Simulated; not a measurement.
# CH5ClNSTa: results and run times by method

CH5ClNSTa (SMILES [CH3][Ta]([NH2])(=[S])[Cl]) has 10 atoms, and is taken here as neutral and with spin multiplicity 1. A run at the CCSD(T)/def2-TZVPP level (272 basis functions) finished in 25 s, on one NVIDIA H100 GPU and 2 threads of an AMD EPYC 7R13 (Zen 3). Every run below took under a minute.

Neighbour distances include: Ta–Cl 2.30 Å, Ta–S 2.15 Å, Ta–N 1.95 Å, Ta–C 2.14 Å. Single points, run with an electronic-structure code. Settings: core potential. Hardware for each run: one NVIDIA H100 GPU and 2 threads of an AMD EPYC 7R13 (Zen 3).

| Method | Basis | Energy (hartree) | Correlation energy (hartree) | HOMO–LUMO gap (eV) | Dipole (D) | Wall time | Notes |
| --- | --- | --- | --- | --- | --- | --- | --- |
| LDA | def2-TZVPP (272 functions) | −1007.73960 | – | 3.61 | – | 37 s |  |
| revPBE-D4 | def2-TZVPP (272 functions) | −1011.43665 | – | 3.68 | – | 37 s |  |
| B97M-V | def2-TZVPP (272 functions) | −1011.31435 | – | 4.14 | – | 24 s |  |
| r²SCAN-D4 | def2-TZVPP (272 functions) | −1011.46082 | – | 4.06 | 3.82 | 53 s | also forces |
| HSE06-D4 | def2-TZVPP (272 functions) | −1011.10342 | – | 4.84 | – | 21 s |  |
| PBE0-D4 | def2-TZVPP (272 functions) | −1011.12496 | – | 5.61 | – | 22 s |  |
| r²SCANh-D4 | def2-TZVPP (272 functions) | −1011.42856 | – | 4.79 | – | 19 s |  |
| B2PLYP | def2-TZVPP (272 functions) | −1011.08918 | – | – | – | 19 s | 12 frozen orbitals |
| MP2 | def2-QZVPP (485 functions) | −1010.20654 | −1.28519 | – | – | 19 s | 12 frozen orbitals |
| RPA@PBE | def2-TZVPP (272 functions) | −1010.63995 | −1.82373 | – | – | 25 s | 12 frozen orbitals |
| CCSD(T) | def2-TZVPP (272 functions) | −1010.14720 | −1.25511 | – | – | 25 s | 12 frozen orbitals |

No ratio to LDA/def2-TZVPP is drawn for the higher levels, because of different settings or a GPU on a shared host. A busy host probably lengthened these runs.

The CCSD(T)/def2-TZVPP run was launched with `dft run in.yaml --threads 2 --pin off --events-out ev --progress --plain --max-ram 32768MiB --backend cuda --devices 0, --max-vram 18GiB`.

Each time is the wall time of a single run on a shared host, where other jobs can slow it. Other jobs may have used the GPU too. The program was a development build of December 2026, and later builds may differ in speed. Unless noted, its times include a search for a lower state from other starts. Results belong to these settings; their convergence is not shown here.
